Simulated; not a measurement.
# Yb3NbN4: results and run times by method

The system is a crystal of composition Yb3NbN4. A run at the r²SCAN level (8 atoms, 8×8×8 k mesh) finished in 46 s, on 1 thread of an AMD EPYC 7R43 (Zen 3). Every run below took under a minute.

Cell: 8 atoms, space group Pm-3m, edges of 4.664 Å, angles of 90°, 12.68 Å³ per atom. Single points with forces and stress, run with an electronic-structure code. Settings: no spin polarisation. Hardware for each run: 1 thread of an AMD EPYC 7R43 (Zen 3).
- PBE (plane waves to 420 eV with PAW; 6×6×6 mesh): 10 s; no gap, pressure 0.1 GPa
- r²SCAN (plane waves to 500 eV with PAW; 8×8×8 mesh): 46 s; no gap, pressure −2.7 GPa

No cost ratio is given, since the runs differ in settings.

The r²SCAN run was launched with `dft run input.yaml --threads 1 --pin off --max-ram 2560MiB --backend cpu --events-out ev --progress --plain --runs-dir out`.

Each time is the wall time of a single run on a host shared with other jobs, which makes it rough. The times of the program are those of a development build of December 2026. The results hold for the settings shown, and need not be converged.
